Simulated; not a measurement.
# What PBE and PBE0 cost for Cu2Al3

Cu2Al3 has 5 atoms, and is taken here with a charge of +1 and with spin multiplicity 3, which need not be its ground state. A run at the PBE0-D4/def2-TZVP level (201 basis functions) needed 17 s, on 4 threads of an Arm Neoverse V2.

Neighbour distances: Cu–Cu 2.39 Å, Cu–Al 2.48 to 2.57 Å, Al–Al 2.63 Å. Single points, computed with an electronic-structure code. Settings: def2-TZVP (201 functions); unrestricted; no search from other starts. Hardware for each run: 4 threads of an Arm Neoverse V2.
- PBE-D4 (started from an earlier run): 9.0 s; energy −4007.27933 hartree
- r²SCAN-D4 (started from an earlier run): 17 s; energy −4008.04003 hartree
- PBE0-D4: 17 s; energy −4007.30581 hartree

No ratio to PBE-D4 is drawn for r²SCAN-D4 or PBE0-D4, because of different settings or a start from an earlier run.

The PBE0-D4 run was launched with `dft run in.yaml --threads 4 --pin off --events-out ev --progress --plain --max-ram 4787MiB`.

Each time is the wall time of a single run on a shared host, where other jobs can slow it. The program was a development build of December 2026, and later builds may differ in speed. The results hold for the settings shown, and need not be converged.
